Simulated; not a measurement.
# How long does CCSD(T) take for C3H4FNa?

C3H4FNa has 9 atoms, and is taken here as neutral and with spin multiplicity 1. A run at the CCSD(T)/def2-SVP level (91 basis functions) finished in 12 s, on 1 thread of an Intel Xeon Platinum 8259CL (Cascade Lake). Every run below took under a minute.

Neighbour distances: Na–F 1.95 Å, Na–C 2.69 to 2.72 Å, C–C 1.22 to 1.45 Å, C–H 1.08 to 1.14 Å. Single points, run with an electronic-structure code. Each one ran with 1 thread of an Intel Xeon Platinum 8259CL (Cascade Lake).

| Method | Basis | Energy (hartree) | Correlation energy (hartree) | HOMO–LUMO gap (eV) | Dipole (D) | Wall time | Notes |
| --- | --- | --- | --- | --- | --- | --- | --- |
| PBE0 | def2-TZVPD (222 functions) | −378.59102 | – | 6.04 | 5.89 | 14 s | also forces |
| MP2 | def2-TZVPP (212 functions) | −378.21955 | −0.92785 | – | – | 8.1 s | 5 frozen orbitals |
| CCSD(T) | def2-SVP (91 functions) | −377.63131 | −0.65518 | – | – | 12 s | 5 frozen orbitals |

No ratio to PBE0/def2-TZVPD is drawn for MP2/def2-TZVPP or CCSD(T)/def2-SVP, since the runs differ in settings.

Another geometry was used too. Neighbour distances: Na–F 1.75 Å, Na–C 2.55 to 2.61 Å, C–C 1.20 to 1.44 Å, C–H 1.05 to 1.09 Å. Single point, run with an electronic-structure code. Settings: def2-SVP (91 functions); no search from other starts. r²SCAN-D4 took 2.3 s on 1 thread of an Intel Xeon Platinum 8259CL (Cascade Lake). Result: energy −378.45612 hartree.

The CCSD(T)/def2-SVP run was launched with `dft run input.yaml --threads 1 --pin off --max-ram 2610MiB --events-out events.jsonl --progress --plain --runs-dir runs`.

Each time is the wall time of a single run on a shared host, where other jobs can slow it. The program was a development build of December 2026, and later builds may differ in speed. Unless noted, its times include a search for a lower state from other starts. The results hold for the settings shown, and need not be converged.
